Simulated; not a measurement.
# C12H6N4S6: results and run times by method

C12H6N4S6 has 28 atoms, and is taken here with a charge of +1 and with spin multiplicity 2. A run at the PBE0-D4/def2-TZVP level (754 basis functions) took 16 s, on one NVIDIA H100 GPU and 2 threads of an AMD EPYC 7R13 (Zen 3).

Neighbour distances include: C–S 1.74 to 1.78 Å, C–N 1.32 to 1.36 Å, C–C 1.39 to 1.44 Å, S–H 1.36 Å. Single points, computed with an electronic-structure code. Settings: def2-TZVP (754 functions); unrestricted; no search from other starts; density fitting. Each run used one NVIDIA H100 GPU and 2 threads of an AMD EPYC 7R13 (Zen 3).

| Method | Energy (hartree) | Wall time | Notes |
| --- | --- | --- | --- |
| PBE-D4 | −3067.38207 | 8.5 s | started from an earlier run |
| PBE0-D4 | −3067.54444 | 16 s |  |

No cost ratio is given, since the runs differ in settings.

The PBE0-D4 run was launched with `dft run in.yaml --threads 2 --pin off --events-out ev --progress --plain --max-ram 20480MiB --backend cuda --devices 0, --max-vram 18GiB`.

Each time is the wall time of a single run on a shared host, where other jobs can slow it. Other jobs may have used the GPU too. The times of the program are those of a development build of December 2026. Results belong to these settings; their convergence is not shown here.
